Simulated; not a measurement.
# What LDA and CCSD(T) cost for C6H10O2Zn

C6H10O2Zn (SMILES CC1=CC(C)=[O+][Zn-]([CH3])[O]1) has 19 atoms, and is taken here as neutral and with spin multiplicity 1. A run at the CCSD(T)/def2-TZVPP level (452 basis functions) took 51 s, on one NVIDIA H100 GPU and 4 threads of an AMD EPYC 7R13 (Zen 3). Every run below took under a minute.

Neighbour distances include: Zn–O 1.96 Å, Zn–C 1.95 Å, C–O 1.27 Å, C–C 1.40 to 1.50 Å. Single points, run with an electronic-structure code. Hardware for each run: one NVIDIA H100 GPU and 4 threads of an AMD EPYC 7R13 (Zen 3).

| Method | Basis | Energy (hartree) | Correlation energy (hartree) | HOMO–LUMO gap (eV) | Dipole (D) | Wall time | Notes |
| --- | --- | --- | --- | --- | --- | --- | --- |
| LDA | def2-TZVPP (452 functions) | −2158.56602 | – | 3.59 | – | 4.1 s |  |
| BLYP-D4 | def2-TZVPP (452 functions) | −2164.69071 | – | 3.61 | – | 4.3 s |  |
| B97M-V | def2-TZVPP (452 functions) | −2164.32191 | – | 4.07 | – | 4.2 s |  |
| r²SCAN-D4 | def2-TZVPP (452 functions) | −2164.49052 | – | 3.97 | 2.87 | 4.8 s | also forces |
| HSE06-D4 | def2-TZVPP (452 functions) | −2164.00355 | – | 4.80 | – | 7.5 s |  |
| LC-ωPBE | def2-TZVPP (452 functions) | −2164.23129 | – | 10.24 | – | 6.5 s |  |
| PBE0-D4 | def2-TZVPP (452 functions) | −2164.02683 | – | 5.57 | – | 4.1 s |  |
| PBE-QIDH | def2-TZVPP (452 functions) | −2163.70958 | – | – | – | 8.0 s | 17 frozen orbitals |
| MP2 | def2-QZVPP (856 functions) | −2162.92441 | −2.10081 | – | – | 7.0 s | 17 frozen orbitals |
| RPA@PBE | def2-TZVPP (452 functions) | −2163.60952 | −2.97626 | – | – | 6.0 s | 17 frozen orbitals |
| CCSD(T) | def2-TZVPP (452 functions) | −2162.80899 | −2.04496 | – | – | 51 s | 17 frozen orbitals |

No ratio to LDA/def2-TZVPP is drawn for the higher levels, because of different settings or a GPU on a shared host.

The CCSD(T)/def2-TZVPP run was launched with `dft run in.yaml --threads 4 --pin off --events-out ev --progress --plain --max-ram 46080MiB --backend cuda --devices 0, --max-vram 37GiB`.

Each time is the wall time of a single run on a host shared with other jobs, which makes it rough. Other jobs may have used the GPU too. The times of the program are those of a development build of December 2026. Unless noted, its times include a search for a lower state from other starts. The results hold for the settings shown, and need not be converged.
